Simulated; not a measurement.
# How long does CCSD(T) take for C4H7B3?

C4H7B3 (SMILES BC1=CC=C(B)B1) has 14 atoms, and is taken here as neutral and with spin multiplicity 1. A run at the CCSD(T)/def2-SVP level (133 basis functions) took 23 s, on 2 threads of an Intel Xeon Platinum 8259CL (Cascade Lake).

Neighbour distances: C–C 1.38 to 1.48 Å, B–C 1.53 to 1.58 Å, C–H 1.10 Å, B–H 1.21 Å. Single points, run with an electronic-structure code. Hardware for each run: 2 threads of an Intel Xeon Platinum 8259CL (Cascade Lake).

| Method | Basis | Energy (hartree) | Correlation energy (hartree) | Wall time | Notes |
| --- | --- | --- | --- | --- | --- |
| MP2 | def2-TZVPP (315 functions) | −230.50134 | −0.90766 | 15 s | 7 frozen orbitals |
| CCSD(T) | def2-SVP (133 functions) | −230.19586 | −0.84953 | 23 s | 7 frozen orbitals |

No ratio is drawn from the two times, since the runs differ in settings.

Another geometry was used too. Neighbour distances: C–C 1.36 to 1.46 Å, B–C 1.54 to 1.59 Å, C–H 1.08 Å, B–H 1.16 to 1.17 Å. Single point, computed with an electronic-structure code. Settings: def2-SVP (133 functions); no search from other starts. r²SCAN-D4 took 2.4 s on 2 threads of an Intel Xeon Platinum 8259CL (Cascade Lake). Result: energy −230.75449 hartree, HOMO–LUMO gap 2.06 eV.

The CCSD(T)/def2-SVP run was launched with `dft run input.yaml --threads 2 --pin off --max-ram 5220MiB --events-out events.jsonl --progress --plain --runs-dir runs`.

Times are wall-clock times, each measured once on a shared host, where other jobs can slow it. The times of the program are those of a development build of December 2026. Unless noted, its times include a search for a lower state from other starts. Results belong to these settings; their convergence is not shown here.
